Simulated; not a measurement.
# Timings for GePH7: PBE, CCSD(T) and more

GePH7 (SMILES P.[GeH4]) has 9 atoms, and is taken here as neutral and with spin multiplicity 1. A run at the CCSD(T)/def2-TZVPPD level (221 basis functions) finished in 60 s, on 4 threads of an Intel Xeon Platinum 8259CL (Cascade Lake). Every run below took under five minutes.

Neighbour distances: Ge–H 1.53 to 1.54 Å, P–H 1.42 Å. No bond of normal length joins GeH4 and PH3, which come within 3.34 Å. Single points, computed with an electronic-structure code. Each run used 4 threads of an Intel Xeon Platinum 8259CL (Cascade Lake).

| Method | Basis | Energy (hartree) | Correlation energy (hartree) | HOMO–LUMO gap (eV) | Wall time | Notes |
| --- | --- | --- | --- | --- | --- | --- |
| PBE-D4 | def2-TZVPPD (221 functions) | −2422.04785 | – | – | 2.1 s |  |
| revPBE-D4 | def2-TZVPPD (221 functions) | −2422.32710 | – | – | 2.0 s |  |
| B97M-V | def2-TZVPPD (221 functions) | −2422.06918 | – | – | 9.0 s |  |
| r²SCAN-D4 | def2-TZVPPD (221 functions) | −2422.49797 | – | – | 3.4 s |  |
| HF | STO-3G (34 functions) | −2392.70690 | – | – | 0.25 s |  |
| HSE06-D4 | def2-TZVPPD (221 functions) | −2422.13296 | – | – | 3.1 s |  |
| PBE0-D4 | def2-TZVPPD (221 functions) | −2422.14107 | – | 7.92 | 3.2 s |  |
| ωB97M-V | def2-TZVPPD (221 functions) | −2422.36977 | – | – | 8.0 s |  |
| B2PLYP | def2-TZVPPD (221 functions) | −2422.03613 | – | – | 6.5 s | 14 frozen orbitals |
| MP2 | def2-QZVPPD (402 functions) | −2420.94450 | −0.72998 | – | 20 s | 14 frozen orbitals |
| CCSD(T) | def2-TZVPPD (221 functions) | −2420.68165 | −0.51931 | – | 60 s | 14 frozen orbitals |

On like hardware and at like settings, ωB97M-V/def2-TZVPPD took about 3.8 times as long as PBE-D4/def2-TZVPPD, B2PLYP/def2-TZVPPD about 3.1 times and CCSD(T)/def2-TZVPPD about 28 times. No ratio to PBE-D4/def2-TZVPPD is drawn for MP2/def2-QZVPPD, since the runs differ in settings.

The CCSD(T)/def2-TZVPPD run was launched with `dft run in.yaml --threads 4 --pin off --events-out ev --progress --plain --max-ram 9574MiB`.

Each time is the wall time of a single run on a shared host, where other jobs can slow it. The program was a development build of December 2026, and later builds may differ in speed. Unless noted, its times include a search for a lower state from other starts. Results belong to these settings; their convergence is not shown here.
